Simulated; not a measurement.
# Timings for Mo2O6: PBE, MP2 and more

Mo2O6 has 8 atoms, and is taken here as neutral and with spin multiplicity 3, which need not be its ground state. A run at the MP2/def2-TZVP level (266 basis functions) took 43 s, on 4 threads of an Arm Neoverse V1, building on an earlier run. Every run below took under five minutes.

Neighbour distances: Mo–Mo 2.79 Å, Mo–O 1.72 to 1.92 Å. Single points, computed with an electronic-structure code. Settings: def2-TZVP (266 functions); unrestricted; no search from other starts; core potential; started from an earlier run. Each one ran with 4 threads of an Arm Neoverse V1.

| Method | Energy (hartree) | Correlation energy (hartree) | Wall time | Notes |
| --- | --- | --- | --- | --- |
| PBE-D4 | −587.86014 | – | 13 s |  |
| r²SCAN-D4 | −588.07928 | – | 39 s |  |
| PBE0-D4 | −587.65491 | – | 30 s |  |
| r²SCAN0-D4 | −587.81235 | – | 79 s |  |
| ωB97X-V | −587.88029 | – | 2.4 min |  |
| MP2 | −586.87215 | −2.39813 | 43 s | 6 frozen orbitals |

No ratio to PBE-D4 is drawn for the higher levels, because of a start from an earlier run. ⟨S²⟩ of the unrestricted determinant reaches 2.31, against 2.00 for a pure spin state.

The MP2 run was launched with `dft run in.yaml --threads 4 --pin off --events-out ev --progress --plain --max-ram 4787MiB`.

Times are wall-clock times, each measured once on a shared host, where other jobs can slow it. The times of the program are those of a development build of December 2026. Results belong to these settings; their convergence is not shown here.
